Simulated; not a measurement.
# The cost of calculations on Ti35FeO72

The system is a supercell of composition Ti35FeO72 with a charge of +1 per cell. A run at the r²SCAN level (108 atoms, 1×1×1 shifted k mesh) needed 9.5 s, on one NVIDIA GB200 GPU and 8 threads of an Arm Neoverse V2.

Cell: 108 atoms, edges of 11.311, 11.311 and 9.548 Å, angles of 90°, 11.31 Å³ per atom. Single point with forces, populations and analysis of states, computed with an electronic-structure code. Settings: plane waves to 500 eV with PAW; a 1×1×1 shifted k mesh; spin-polarised; symmetry off. r²SCAN took 9.5 s on one NVIDIA GB200 GPU and 8 threads of an Arm Neoverse V2. Result: gap 1.48 eV, net moment 3.00 μB.

Starting cell: 108 atoms, edges of 11.311, 11.311 and 9.548 Å, angles of 90°, 11.31 Å³ per atom. Its atoms' positions may differ from those above. Relaxation of the atoms, run with an electronic-structure code. Further output: populations. Settings: plane waves to 420 eV with PAW; a 1×1×1 shifted k mesh; spin-polarised; symmetry off. PBEsol took 8.5 s on one NVIDIA GB200 GPU and 8 threads of an Arm Neoverse V2. Result: gap 1.10 eV, net moment 3.00 μB.

The r²SCAN run was launched with `dft run in.yaml --threads 8 --pin off --max-ram 118750MiB --runs-dir r --events-out ev --progress --plain --backend cuda --devices 0, --max-vram 170GiB`.

Times are wall-clock times, each measured once on a shared host, where other jobs can slow it. Other jobs may have used the GPU too. The times of the program are those of a development build of December 2026. With spin, its times can include a search for a lower state. Gaps lie between the cell's highest filled and lowest empty level on the k mesh. Results belong to these settings; their convergence is not shown here.
